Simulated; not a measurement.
# What PBE and B2PLYP cost for CuH4O4

CuH4O4 has 9 atoms, and is taken here with a charge of −1 and with spin multiplicity 3, which need not be its ground state. A run at the B2PLYP/def2-TZVPD level (244 basis functions) needed 49 s, on 4 threads of an Arm Neoverse V1, building on an earlier run. Every run below took under five minutes.

Neighbour distances: Cu–O 1.88 to 1.93 Å, O–H 0.96 to 0.97 Å. Single points, run with an electronic-structure code. Settings: def2-TZVPD (244 functions); unrestricted; no search from other starts; started from an earlier run. Hardware for each run: 4 threads of an Arm Neoverse V1.

| Method | Energy (hartree) | Wall time | Notes |
| --- | --- | --- | --- |
| PBE-D4 | −1943.45980 | 7.5 s |  |
| r²SCAN-D4 | −1943.85345 | 18 s |  |
| HF | −1940.84540 | 19 s |  |
| B3LYP-D4 | −1944.04755 | 27 s |  |
| PBE0-D4 | −1943.41034 | 27 s |  |
| ωB97M-V | −1943.78012 | 2.0 min |  |
| B2PLYP | −1943.45662 | 49 s | 13 frozen orbitals |

No ratio to PBE-D4 is drawn for the higher levels, because of a start from an earlier run. The highest filled level lies above zero in at least one run, where the extra charge is then held only by the finite basis.

The B2PLYP run was launched with `dft run in.yaml --threads 4 --pin off --events-out ev --progress --plain --max-ram 3916MiB`.

Each time is the wall time of a single run on a host shared with other jobs, which makes it rough. The program was a development build of December 2026, and later builds may differ in speed. The results hold for the settings shown, and need not be converged.
